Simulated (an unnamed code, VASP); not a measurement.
# The cost of calculations on TiTa9

The system is a slab of composition TiTa9. A relaxation of the atoms at the r²SCAN level (10 atoms, 12×8×1 k mesh) finished in 3.9 min in the unnamed code, on 4 threads of an Intel Xeon 6975P-C (Granite Rapids).

Starting cell: 10 atoms, edges of 3.305, 4.674 and 21.348 Å, angles of 90°. Relaxation of the atoms, computed with the unnamed code. Further output: fields on a grid. Settings: plane waves to 500 eV with PAW (an earlier set); a 12×8×1 k mesh; no spin polarisation. r²SCAN took 3.9 min on 4 threads of an Intel Xeon 6975P-C (Granite Rapids). Result: no gap.

Another structure of this composition, at the start: 10 atoms, edges of 3.319, 4.694 and 21.387 Å, angles of 90°. Relaxation of the atoms, run with VASP 6.6.1. Settings: plane waves to 450 eV with PAW (Ta_pv, Ti_sv); a 10×8×1 k mesh; no spin polarisation; PBE. Result: no gap.

The r²SCAN run was launched with `dft run input.yaml --threads 4 --pin off --max-ram 10240MiB --backend cpu --events-out ev --progress --plain --runs-dir out`.

Times are wall-clock times, each measured once on a host shared with other jobs, which makes it rough. The unnamed code was a development build of December 2026, and later builds may differ in speed. The results hold for the settings shown, and need not be converged.
